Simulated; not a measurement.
# Timings for CH6O3Sn: PBE, MP2 and more

CH6O3Sn has 11 atoms, and is taken here with a charge of −1 and with spin multiplicity 2. A run at the MP2/def2-SVP level (112 basis functions) needed 5.1 s, on 1 thread of an AMD EPYC 7R43 (Zen 3). Every run below took under a minute.

Neighbour distances: Sn–O 2.12 Å, Sn–C 2.20 Å, O–H 0.97 Å, C–H 1.10 Å. Single points, run with an electronic-structure code. Settings: def2-SVP (112 functions); unrestricted; core potential. Each run used 1 thread of an AMD EPYC 7R43 (Zen 3).

| Method | Energy (hartree) | Correlation energy (hartree) | Wall time | Notes |
| --- | --- | --- | --- | --- |
| PBE | −481.22167 | – | 7.2 s |  |
| SVWN5 | −479.18389 | – | 3.3 s |  |
| r²SCAN | −481.46148 | – | 15 s |  |
| HF | −479.08810 | – | 4.2 s |  |
| B3LYP | −481.58980 | – | 9.3 s |  |
| PBE0-D4 | −481.23735 | – | 9.6 s |  |
| ωB97M-V | −481.36204 | – | 36 s |  |
| B2PLYP | −480.99114 | – | 12 s | 8 frozen orbitals |
| MP2 | −479.93244 | −0.84434 | 5.1 s | 8 frozen orbitals |

No ratio to PBE is drawn for the higher levels, because of searches for a lower state.

The MP2 run was launched with `dft run run.yaml --threads 1 --pin off --max-ram 3480MiB --events-out events.jsonl --progress --plain --runs-dir runs`.

Each time is the wall time of a single run on a shared host, where other jobs can slow it. The program was a development build of December 2026, and later builds may differ in speed. Unless noted, its times include a search for a lower state from other starts. The results hold for the settings shown, and need not be converged.
